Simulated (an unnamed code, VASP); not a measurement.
# What HSE06 cost for Zn4Ge8S4

The system is an interface cell of composition Zn4Ge8S4. A run at the HSE06 level (16 atoms, 6×4×2 k mesh) needed 26 s in the unnamed code, on one NVIDIA H100 GPU and 2 threads of an AMD EPYC 7R13 (Zen 3).

Cell: 16 atoms, edges of 4.074, 5.762 and 15.604 Å, angles of 90°. Single points, computed with the unnamed code. Settings: no spin polarisation. Each one ran with one NVIDIA H100 GPU and 2 threads of an AMD EPYC 7R13 (Zen 3).

| Method | Basis | k mesh | Gap (eV) | Largest force (eV/Å) | Wall time | Notes |
| --- | --- | --- | --- | --- | --- | --- |
| r²SCAN | PAW (an earlier set), 500 eV | 6×6×2 | 0.39 | 0.085 | 4.4 s | also forces |
| HSE06 | PAW (an earlier set), 420 eV | 6×4×2 | 0.74 | – | 26 s |  |

No cost ratio is given, since the runs differ in settings.

The cell is the same as above. Single point with forces and stress, run with VASP 6.6.1. Settings: plane waves to 410 eV with PAW (Ge_d, S, Zn); a 6×6×2 k mesh; no spin polarisation. PBE result: gap 0.02 eV, largest force 0.015 eV/Å.

Each time is the wall time of a single run on a host shared with other jobs, which makes it rough. Other jobs may have used the GPU too. The times of the unnamed code are those of a development build of December 2026. Gaps lie between the cell's highest filled and lowest empty level on the k mesh. The results hold for the settings shown, and need not be converged.
